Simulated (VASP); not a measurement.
# YAlN2 at 3 levels of theory: results, times and hardware

The system is a crystal of composition YAlN2. A run at the HSE06 level (4 atoms, 6×6×4 k mesh) took 29 min in VASP, with 4 MPI ranks on an AMD EPYC 7R13 (Zen 3).

Cell: 4 atoms, space group P4/mmm, edges of 3.253, 3.253 and 4.566 Å, angles of 90°, 12.08 Å³ per atom. Single points with forces and stress, run with VASP 6.6.1.

| Method | Basis | k mesh | Gap (eV) | Pressure (GPa) | Wall time | Hardware | Notes |
| --- | --- | --- | --- | --- | --- | --- | --- |
| PBE+SOC | PAW (Al, N, Y_sv), 600 eV | 8×8×6 | – | 2.3 | 3.0 min | 1 MPI rank, Intel Xeon Platinum 8559C (Emerald Rapids) | noncollinear spin; also populations and fields on a grid |
| HSE06 | PAW (Al, N, Y_sv), 520 eV | 6×6×4 | 1.43 | −2.4 | 29 min | 4 MPI ranks, AMD EPYC 7R13 (Zen 3) | no spin polarisation |
| PBE0 | PAW (Al, N, Y_sv), 520 eV | 6×6×4 | 2.11 | −2.4 | 24 min | 4 MPI ranks, Intel Xeon Platinum 8559C (Emerald Rapids) | no spin polarisation |

No ratio to PBE+SOC is drawn for HSE06 or PBE0, since the runs differ in hardware and settings. The times of HSE06 and PBE0 include a first step with PBE, which took 12 s and 11 s.

Each step of the HSE06 run was launched with `mpirun -np 4 vasp_std > vasp.out`.

Each time is the wall time of a single run on a shared host, where other jobs can slow it. Gaps are read on the k mesh, which can miss the band edges. The results hold for the settings shown, and need not be converged.
